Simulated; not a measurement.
# CH3LiOS: results and run times by method

CH3LiOS has 7 atoms, and is taken here as neutral and with spin multiplicity 1. A run at the CCSD(T)/def2-TZVPP level (165 basis functions) finished in 30 s, on 2 threads of an Arm Neoverse V1. Every run below took under a minute.

Neighbour distances include: C–S 1.81 Å, Li–S 2.21 Å, C–O 1.49 Å, Li–O 1.83 Å. Single points, run with an electronic-structure code. Each run used 2 threads of an Arm Neoverse V1.
- PBE0 (def2-TZVPD, 167 functions; also forces): 3.6 s; energy −520.66604 hartree, HOMO–LUMO gap 4.48 eV, dipole 6.09 D
- CCSD(T) (def2-TZVPP, 165 functions; 7 frozen orbitals): 30 s; energy −520.24932 hartree, correlation energy −0.68903 hartree

No ratio is drawn from the two times, since the runs differ in settings.

Another geometry was used too. Neighbour distances include: C–S 1.80 Å, Li–S 2.20 Å, C–O 1.44 Å, Li–O 1.87 Å. Single point, run with an electronic-structure code. Settings: def2-SVP (70 functions); no search from other starts. r²SCAN-D4 took 1.4 s on 2 threads of an Arm Neoverse V1. Result: energy −520.57728 hartree.

The CCSD(T)/def2-TZVPP run was launched with `dft run input.yaml --threads 2 --pin off --max-ram 4350MiB --events-out events.jsonl --progress --plain --runs-dir runs`.

Times are wall-clock times, each measured once on a shared host, where other jobs can slow it. The times of the program are those of a development build of December 2026. Unless noted, its times include a search for a lower state from other starts. The results hold for the settings shown, and need not be converged.
